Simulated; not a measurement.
# The cost of calculations on C3H10O3STi

C3H10O3STi has 18 atoms, and is taken here as neutral and with spin multiplicity 1. A run at the CCSD(T)/def2-TZVPP level took 32 s, on one NVIDIA H100 GPU and 4 threads of an AMD EPYC 7R13 (Zen 3).

Neighbour distances include: Ti–S 2.32 Å, Ti–O 1.75 to 1.77 Å, C–O 1.38 Å, S–H 1.35 Å. Single points, run with an electronic-structure code. Settings: def2-TZVPP. Each one ran with one NVIDIA H100 GPU and 4 threads of an AMD EPYC 7R13 (Zen 3).

| Method | Energy (hartree) | Dipole (D) | Wall time | Notes |
| --- | --- | --- | --- | --- |
| PBE-D4 | −1593.24550 | 2.61 | 2.8 s | also forces |
| r²SCAN-D4 | −1593.78784 | 2.65 | 3.5 s | also forces |
| B3LYP-D4 | −1594.08384 | 2.58 | 2.7 s | also forces |
| PBE0-D4 | −1593.28954 | 2.60 | 2.3 s | also forces |
| ωB97M-V | −1593.77939 | 2.63 | 3.9 s | also forces |
| B2PLYP | −1593.46688 | – | 2.8 s |  |
| MP2 | −1592.12908 | – | 2.5 s |  |
| CCSD(T) | −1592.26641 | – | 32 s |  |

No ratio to PBE-D4 is drawn for the higher levels, because of different settings or a GPU on a shared host.

Times are wall-clock times, each measured once on a host shared with other jobs, which makes it rough. Other jobs may have used the GPU too. The times of the program are those of a development build of December 2026. Unless noted, its times include a search for a lower state from other starts. Results belong to these settings; their convergence is not shown here.
